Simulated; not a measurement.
What HF and r²SCAN cost for CH6BeSeSi

CH6BeSeSi (SMILES [BeH2-][SiH+][Se]C) has 10 atoms, and is taken here as neutral and with spin multiplicity 1. A run at the r²SCAN-D4/def2-SVP level (103 basis functions) took 2.1 s, on 2 threads of an Arm Neoverse V1. Every run below took under ten seconds.

Neighbour distances include: Si–Se 2.24 Å, C–Se 1.94 Å, Be–Si 2.23 Å, Si–H 1.49 Å. Single points, computed with an electronic-structure code. Each run used 2 threads of an Arm Neoverse V1.

Method     Basis                     Energy (hartree)  Wall time  Notes
r²SCAN-D4  def2-SVP (103 functions)  −2746.94501       2.1 s      no search from other starts
HF         STO-3G (43 functions)     −2714.45661       0.22 s

No cost ratio is given, since the runs differ in settings.

The r²SCAN-D4/def2-SVP run was launched with:
    dft run input.yaml --threads 2 --pin off --max-ram 4350MiB --events-out events.jsonl --progress --plain --runs-dir runs

Times are wall-clock times, each measured once on a host shared with other jobs, which makes it rough. The times of the program are those of a development build of December 2026. Unless noted, its times include a search for a lower state from other starts. Results belong to these settings; their convergence is not shown here.
